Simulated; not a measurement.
# MgCdTe2 at 2 levels of theory: results, times and hardware

The system is a periodic cell of composition MgCdTe2. A run at the r²SCAN level (64 atoms, 1×1×1 shifted k mesh) needed 17 s, on one NVIDIA H100 GPU and 4 threads of an AMD EPYC 7R13 (Zen 3). Every run below took under a minute.

Cell: 64 atoms, space group P1, edges of 12.927 Å, angles of 90°, 33.76 Å³ per atom. Single point with forces, populations and analysis of states, run with an electronic-structure code. Settings: plane waves to 500 eV with PAW; a 1×1×1 shifted k mesh; no spin polarisation; symmetry off. r²SCAN took 17 s on one NVIDIA H100 GPU and 4 threads of an AMD EPYC 7R13 (Zen 3). Result: gap 2.80 eV, largest force 0.137 eV/Å.

Starting cell: 64 atoms, space group P1, edges of 12.928 Å, angles of 90°, 33.76 Å³ per atom. Relaxation of the atoms and part of the cell, computed with an electronic-structure code. Further output: populations and fields on a grid. Settings: plane waves to 420 eV with PAW; a 1×1×1 shifted k mesh; no spin polarisation; symmetry off. PBEsol took 20 s on one NVIDIA H100 GPU and 4 threads of an AMD EPYC 7R13 (Zen 3). Result: relaxed volume 33.76 Å³/atom, gap 2.22 eV.

The r²SCAN run was launched with `dft run in.yaml --threads 4 --pin off --max-ram 42750MiB --runs-dir r --events-out ev --progress --plain --backend cuda --devices 0, --max-vram 37GiB`.

Each time is the wall time of a single run on a host shared with other jobs, which makes it rough. Other jobs may have used the GPU too. The program was a development build of December 2026, and later builds may differ in speed. Gaps are read on the k mesh, which can miss the band edges. The results hold for the settings shown, and need not be converged.
